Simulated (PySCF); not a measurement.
Timings for C3H11AsBN: PBE0 and B3LYP

C3H11AsBN (SMILES CC(C)[AsH]BN) has 17 atoms, and is taken here as neutral and with spin multiplicity 1. An NMR calculation at the B3LYP/pcSseg-1 level (181 basis functions) needed 22 s in PySCF, on 1 thread of an Arm Neoverse V2. Every run below took under a minute.

Neighbour distances include: C–As 2.02 Å, B–As 2.03 Å, C–C 1.52 Å, B–N 1.38 Å. NMR calculations, run with PySCF 2.14.0 (with in-house routines). Settings: pcSseg-1 (181 functions); density fitting. Hardware for each run: 1 thread of an Arm Neoverse V2.

Method  Mean C shielding (ppm)  Mean H shielding (ppm)  HOMO–LUMO gap (eV)  Wall time  Notes
B3LYP   152.6                   29.26                   6.13                22 s
PBE0    159.1                   29.12                   6.52                24 s       also field gradients

No cost ratio is given, since the runs differ in settings.

Each time is the wall time of a single run on a shared host, where other jobs can slow it. The results hold for the settings shown, and need not be converged.
